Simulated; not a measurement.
# Timings for GaSi2H4F: HF and r²SCAN

GaSi2H4F has 8 atoms, and is taken here as neutral and with spin multiplicity 1. A run at the r²SCAN-D4/def2-SVP level (102 basis functions) took 1.3 s, on 2 threads of an Intel Xeon 6975P-C (Granite Rapids). Every run below took under ten seconds.

Neighbour distances: Ga–Si 2.42 to 2.58 Å, Ga–F 1.88 Å, Si–H 1.49 to 1.52 Å. Single points, computed with an electronic-structure code. Hardware for each run: 2 threads of an Intel Xeon 6975P-C (Granite Rapids).

| Method | Basis | Energy (hartree) | HOMO–LUMO gap (eV) | Wall time | Notes |
| --- | --- | --- | --- | --- | --- |
| r²SCAN-D4 | def2-SVP (102 functions) | −2605.40268 | 0.92 | 1.3 s | no search from other starts |
| HF | STO-3G (45 functions) | −2572.24254 | – | 1.0 s |  |

No ratio is drawn from the two times, since the runs differ in settings.

The r²SCAN-D4/def2-SVP run was launched with `dft run input.yaml --threads 2 --pin off --max-ram 4350MiB --events-out events.jsonl --progress --plain --runs-dir runs`.

Times are wall-clock times, each measured once on a shared host, where other jobs can slow it. The program was a development build of December 2026, and later builds may differ in speed. Unless noted, its times include a search for a lower state from other starts. The results hold for the settings shown, and need not be converged.
